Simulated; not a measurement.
How long does r²SCAN take for C7H5Br?

C7H5Br (SMILES C#CC1C=CC(Br)=C1) has 13 atoms, and is taken here as neutral and with spin multiplicity 1. A run at the r²SCAN-D4/def2-SVP level (155 basis functions) took 3.6 s, on 2 threads of an Arm Neoverse V2. Every run below took under ten seconds.

Neighbour distances: C–Br 1.89 Å, C–C 1.20 to 1.50 Å, C–H 1.05 to 1.10 Å. Single points, computed with an electronic-structure code. Each one ran with 2 threads of an Arm Neoverse V2.

Method     Basis                     Energy (hartree)  HOMO–LUMO gap (eV)  Wall time  Notes
r²SCAN-D4  def2-SVP (155 functions)  −2843.11227       3.92                3.6 s      no search from other starts
HF         STO-3G (58 functions)     −2809.26864       –                   0.38 s

No cost ratio is given, since the runs differ in settings.

The r²SCAN-D4/def2-SVP run was launched with:
    dft run input.yaml --threads 2 --pin off --max-ram 5220MiB --events-out events.jsonl --progress --plain --runs-dir runs

Each time is the wall time of a single run on a shared host, where other jobs can slow it. The program was a development build of December 2026, and later builds may differ in speed. Unless noted, its times include a search for a lower state from other starts. The results hold for the settings shown, and need not be converged.
